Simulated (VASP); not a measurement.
# Ba8Ti8HO24 at 2 levels of theory: results, times and hardware

The system is a supercell of composition Ba8Ti8HO24 with a charge of +1 per cell. A run at the r²SCAN level (41 atoms, 1×1×1 shifted k mesh) took 43 min in VASP, with 1 MPI rank on a virtual AMD Turin.

Cell: 41 atoms, edges of 7.940 Å, angles of 90°, 12.21 Å³ per atom. Single points with forces and stress, run with VASP 6.6.1. Settings: a 1×1×1 shifted k mesh; no spin polarisation; symmetry off. Hardware for each run: 1 MPI rank on a virtual AMD Turin.
- PBEsol (plane waves to 520 eV with PAW (Ba_sv, H, O, Ti_sv)): 23 min; largest force 0.190 eV/Å
- r²SCAN (plane waves to 580 eV with PAW (Ba_sv, H, O, Ti_sv)): 43 min; largest force 0.675 eV/Å

No ratio is drawn from the two times, since the runs differ in settings. The time of r²SCAN includes a first step with PBE, which took 17 min. A busy host probably lengthened the runs of PBEsol and r²SCAN.

Each step of the r²SCAN run was launched with `mpirun -np 1 vasp_std > vasp.out`.

Times are wall-clock times, each measured once on a shared host, where other jobs can slow it. The 1×1×1 mesh is coarse, and a denser one would cost more. Results belong to these settings; their convergence is not shown here.
